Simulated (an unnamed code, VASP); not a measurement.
# PBEsol and r²SCAN for LiBaF3

The system is a crystal of composition LiBaF3. A relaxation of cell and atoms at the r²SCAN+rVV10 level (10 atoms, 6×6×6 k mesh) finished in 1.8 min in the unnamed code, on 4 threads of an Intel Xeon Platinum 8259CL (Cascade Lake).

Starting cell: 10 atoms, space group R-3, edges of 6.192 Å, angles of 54.7°, 14.71 Å³ per atom. Relaxation of cell and atoms, computed with the unnamed code. Settings: plane waves to 500 eV with PAW; a 6×6×6 k mesh; no spin polarisation. r²SCAN+rVV10 took 1.8 min on 4 threads of an Intel Xeon Platinum 8259CL (Cascade Lake). Result: relaxed volume 13.91 Å³/atom, gap 6.95 eV.

The cell is the same as at the start above. Single point with forces and stress, run with VASP 6.6.1. Settings: plane waves to 750 eV with PAW (Ba_sv, F, Li_sv); a 6×6×6 k mesh; no spin polarisation; PBEsol. Result: gap 6.33 eV, pressure 1.1 GPa, largest force 0.159 eV/Å.

The r²SCAN+rVV10 run was launched with `dft run input.yaml --threads 4 --pin off --max-ram 4608MiB --backend cpu --events-out ev --progress --plain --runs-dir out`.

Each time is the wall time of a single run on a shared host, where other jobs can slow it. The unnamed code was a development build of December 2026, and later builds may differ in speed. Gaps are read on the k mesh, which can miss the band edges. The results hold for the settings shown, and need not be converged.
